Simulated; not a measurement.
# The cost of calculations on CuBSiF2

CuBSiF2 has 5 atoms, and is taken here as neutral and with spin multiplicity 1. A run at the r²SCAN-D4/def2-SVP level (91 basis functions) needed 2.1 s, on 1 thread of an Intel Xeon 6975P-C (Granite Rapids).

Neighbour distances: Cu–Si 2.22 Å, Cu–B 1.96 Å, Si–F 1.66 Å, B–F 1.29 Å. Single points, run with an electronic-structure code. Hardware for each run: 1 thread of an Intel Xeon 6975P-C (Granite Rapids).

| Method | Basis | Energy (hartree) | HOMO–LUMO gap (eV) | Wall time | Notes |
| --- | --- | --- | --- | --- | --- |
| r²SCAN-D4 | def2-SVP (91 functions) | −2153.88453 | 0.10 | 2.1 s | no search from other starts |
| HF | STO-3G (42 functions) | −2126.33473 | – | 1.6 s |  |

No cost ratio is given, since the runs differ in settings.

The r²SCAN-D4/def2-SVP run was launched with `dft run input.yaml --threads 1 --pin off --max-ram 2610MiB --events-out events.jsonl --progress --plain --runs-dir runs`.

Times are wall-clock times, each measured once on a host shared with other jobs, which makes it rough. The program was a development build of December 2026, and later builds may differ in speed. Unless noted, its times include a search for a lower state from other starts. The results hold for the settings shown, and need not be converged.
